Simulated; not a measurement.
# The cost of calculations on SiN2H4ClF

SiN2H4ClF (SMILES N[Si](N)(F)Cl) has 9 atoms, and is taken here as neutral and with spin multiplicity 3, which need not be its ground state. A run at the B3LYP/6-31G* level (91 basis functions) took 45 s, on 1 thread of an Arm Neoverse V2.

Neighbour distances: Si–Cl 2.05 Å, Si–F 1.59 Å, Si–N 1.68 to 1.69 Å, N–H 1.01 Å. Single points, computed with an electronic-structure code. Settings: unrestricted. Each one ran with 1 thread of an Arm Neoverse V2.
- HF (3-21G, 61 functions): 6.0 s; energy −954.13082 hartree
- B3LYP (6-31G*, 91 functions): 45 s; energy −961.35683 hartree

No cost ratio is given, since the runs differ in settings.

The B3LYP/6-31G* run was launched with `dft run molecule.yaml --threads 1 --pin off --max-ram 2610MiB --events-out events.jsonl --progress --plain --runs-dir runs`.

Each time is the wall time of a single run on a host shared with other jobs, which makes it rough. The times of the program are those of a development build of December 2026. Unless noted, its times include a search for a lower state from other starts. Results belong to these settings; their convergence is not shown here.
